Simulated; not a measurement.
# C2H6N2NiP2S2 at 8 levels of theory: results, times and hardware

C2H6N2NiP2S2 has 15 atoms, and is taken here as neutral and with spin multiplicity 3, which need not be its ground state. A run at the MP2/def2-SVP level (189 basis functions) finished in 25 s, on 4 threads of an Intel Xeon Platinum 8259CL (Cascade Lake), building on an earlier run. Every run below took under five minutes.

Neighbour distances include: Ni–S 2.64 Å, Ni–P 2.28 Å, Ni–N 2.28 Å, Ni–C 2.11 Å. Single points, run with an electronic-structure code. Settings: unrestricted; no search from other starts; started from an earlier run. Hardware for each run: 4 threads of an Intel Xeon Platinum 8259CL (Cascade Lake).

| Method | Basis | Energy (hartree) | Correlation energy (hartree) | Wall time | Notes |
| --- | --- | --- | --- | --- | --- |
| PBE-D4 | def2-TZVP (353 functions) | −3175.82428 | – | 20 s |  |
| r²SCAN-D4 | def2-TZVP (353 functions) | −3176.70496 | – | 43 s |  |
| HF | STO-3G (80 functions) | −3135.97068 | – | 11 s |  |
| B3LYP-D4 | def2-TZVP (353 functions) | −3177.04402 | – | 88 s |  |
| PBE0-D4 | def2-TZVP (353 functions) | −3175.91348 | – | 72 s |  |
| ωB97X-V | def2-TZVP (353 functions) | −3176.44014 | – | 1.9 min |  |
| B2PLYP | def2-TZVP (353 functions) | −3176.00978 | – | 2.0 min | 29 frozen orbitals |
| MP2 | def2-SVP (189 functions) | −3172.15988 | −1.46721 | 25 s | 29 frozen orbitals |

No ratio to PBE-D4/def2-TZVP is drawn for the higher levels, because of different settings or a start from an earlier run. ⟨S²⟩ of the unrestricted determinant reaches 3.21, against 2.00 for a pure spin state.

The MP2/def2-SVP run was launched with `dft run in.yaml --threads 4 --pin off --events-out ev --progress --plain --max-ram 8704MiB`.

Each time is the wall time of a single run on a shared host, where other jobs can slow it. The program was a development build of December 2026, and later builds may differ in speed. Results belong to these settings; their convergence is not shown here.
